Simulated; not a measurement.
# Timings for AuPb: PBE and r²SCAN

The system is a crystal of composition AuPb. A run at the r²SCAN level (2 atoms, 16×16×16 k mesh) needed 46 s, on 1 thread of an Intel Xeon Platinum 8375C (Ice Lake). Every run below took under a minute.

Cell: 2 atoms, space group Pm-3m, edges of 3.659 Å, angles of 90°, 24.50 Å³ per atom. Single points with forces, stress, bands on a path, DOS, Bader charges and populations, run with an electronic-structure code. Settings: a 16×16×16 k mesh; no spin polarisation. Hardware for each run: 1 thread of an Intel Xeon Platinum 8375C (Ice Lake).
- PBE (plane waves to 420 eV with PAW): 26 s; no gap, pressure 0.0 GPa
- r²SCAN (plane waves to 500 eV with PAW; also fields on a grid): 46 s; no gap, pressure −1.9 GPa

No ratio is drawn from the two times, since the runs differ in settings.

Starting cell: 2 atoms, space group Pm-3m, edges of 3.369 Å, angles of 90°, 19.12 Å³ per atom. Relaxation of cell and atoms, run with an electronic-structure code. Settings: plane waves to 500 eV with PAW; a 6×6×6 k mesh; no spin polarisation. r²SCAN took 17 s on 1 thread of an Arm Neoverse V1. Result: relaxed volume 23.65 Å³/atom, no gap.

The r²SCAN (single point) run was launched with `dft run input.yaml --threads 1 --pin off --max-ram 2560MiB --backend cpu --events-out ev --progress --plain --runs-dir out`.

Times are wall-clock times, each measured once on a host shared with other jobs, which makes it rough. The times of the program are those of a development build of December 2026. Results belong to these settings; their convergence is not shown here.
